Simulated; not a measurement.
# AlGeH3O: results and run times by method

AlGeH3O has 6 atoms, and is taken here as neutral and with spin multiplicity 1. A run at the CCSD(T)/def2-TZVPP level (163 basis functions) finished in 28 s, on 2 threads of an Arm Neoverse V2. Every run below took under a minute.

Neighbour distances include: Al–Ge 2.41 Å, Ge–O 2.27 Å, Al–O 1.78 Å, Ge–H 1.63 Å. Single points, run with an electronic-structure code. Settings: def2-TZVPP (163 functions). Each run used 2 threads of an Arm Neoverse V2.
- PBE-D4: 1.6 s; energy −2395.97984 hartree
- r²SCAN-D4: 3.3 s; energy −2396.43162 hartree
- B3LYP-D4: 2.2 s; energy −2396.58739 hartree
- PBE0-D4: 2.0 s; energy −2396.04971 hartree, HOMO–LUMO gap 4.40 eV
- ωB97M-V: 8.0 s; energy −2396.34714 hartree
- CCSD(T) (15 frozen orbitals): 28 s; energy −2394.53652 hartree, correlation energy −0.60446 hartree

At the same numerical settings on the same kind of machine, r²SCAN-D4 took about 2.1 times as long as PBE-D4, ωB97M-V about 5.2 times and CCSD(T) about 18 times.

The CCSD(T) run was launched with `dft run in.yaml --threads 2 --pin off --events-out ev --progress --plain --max-ram 4352MiB`.

Times are wall-clock times, each measured once on a host shared with other jobs, which makes it rough. The program was a development build of December 2026, and later builds may differ in speed. Unless noted, its times include a search for a lower state from other starts. Results belong to these settings; their convergence is not shown here.
